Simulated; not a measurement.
# C2H8Al2Br2 at 2 levels of theory: results, times and hardware

C2H8Al2Br2 (SMILES [CH3][AlH-]1[Br+][AlH-]([CH3])[Br+]1) has 14 atoms, and is taken here as neutral and with spin multiplicity 3, which need not be its ground state. A run at the CAM-B3LYP-D3(BJ)/def2-TZVPD level (346 basis functions) took 6.4 min, on 4 threads of an Arm Neoverse V1. Every run below took under ten minutes.

Neighbour distances: Al–Br 2.47 Å, Al–C 1.94 Å, Al–H 1.58 Å, C–H 1.09 Å. Single point with forces, run with an electronic-structure code. Settings: cc-pVDZ (158 functions); restricted open-shell. r²SCAN0 took 3.0 min on 4 threads of an Arm Neoverse V1. Result: energy −5713.92860 hartree, dipole 2.78 D.

Another geometry was used too. Neighbour distances: Al–Br 2.19 to 2.64 Å, Al–C 2.03 to 2.17 Å, Al–H 1.33 to 1.70 Å, C–H 0.90 to 1.01 Å. No bond of normal length joins C2H7Al2Br2 and H, which come within 1.38 Å. The geometry need not be a minimum. Single point with forces, run with an electronic-structure code. Settings: def2-TZVPD (346 functions); unrestricted. CAM-B3LYP-D3(BJ) took 6.4 min on 4 threads of an Arm Neoverse V1. Result: energy −5714.22501 hartree, dipole 2.24 D.

The CAM-B3LYP-D3(BJ)/def2-TZVPD run was launched with `dft run in.yaml --threads 4 --pin off --events-out ev --progress --plain --max-ram 11315MiB`.

Each time is the wall time of a single run on a shared host, where other jobs can slow it. The times of the program are those of a development build of December 2026. Unless noted, its times include a search for a lower state from other starts. Results belong to these settings; their convergence is not shown here.
